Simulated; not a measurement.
# LiTiRhO4 at 4 levels of theory: results, times and hardware

The system is a crystal of composition LiTiRhO4. A run at the HSE06 level (14 atoms, 4×4×4 k mesh) finished in 4.0 min, on one NVIDIA H100 GPU and 2 threads of an AMD EPYC 7R13 (Zen 3).

Cell: 14 atoms, space group Imma, edges of 5.902 Å, angles of 119.8°, 117.7° and 92.2°, 10.57 Å³ per atom. Single points with forces, stress and bands on a path, run with an electronic-structure code. Settings: no spin polarisation. Hardware for each run: one NVIDIA H100 GPU and 2 threads of an AMD EPYC 7R13 (Zen 3).

| Method | Basis | k mesh | Gap (eV) | Pressure (GPa) | Largest force (eV/Å) | Wall time | Notes |
| --- | --- | --- | --- | --- | --- | --- | --- |
| PBE | PAW, 420 eV | 6×6×6 | 1.06 | 4.5 | 0.303 | 69 s | also fields on a grid |
| r²SCAN | PAW, 500 eV | 6×6×6 | 1.38 | 0.0 | 0.001 | 52 s |  |
| HSE06 | PAW, 420 eV | 4×4×4 | 2.76 | −2.8 | 0.397 | 4.0 min |  |
| PBE0 | PAW, 420 eV | 4×4×4 | 3.53 | −2.8 | 0.400 | 3.6 min |  |

No ratio to PBE is drawn for r²SCAN, HSE06 or PBE0, since the runs differ in settings.

Starting cell: 14 atoms, space group Imma, edges of 5.943 Å, angles of 119.9°, 117.4° and 92.4°, 10.81 Å³ per atom. Relaxation of cell and atoms, run with an electronic-structure code. Further output: fields on a grid. Settings: plane waves to 500 eV with PAW; a 6×6×6 k mesh; no spin polarisation. r²SCAN took 4.5 min on one NVIDIA H100 GPU and 2 threads of an AMD EPYC 7R13 (Zen 3). Result: relaxed volume 10.57 Å³/atom, gap 1.38 eV.

Times are wall-clock times, each measured once on a shared host, where other jobs can slow it. Other jobs may have used the GPU too. The program was a development build of December 2026, and later builds may differ in speed. Gaps are read on the k mesh, which can miss the band edges. Results belong to these settings; their convergence is not shown here.
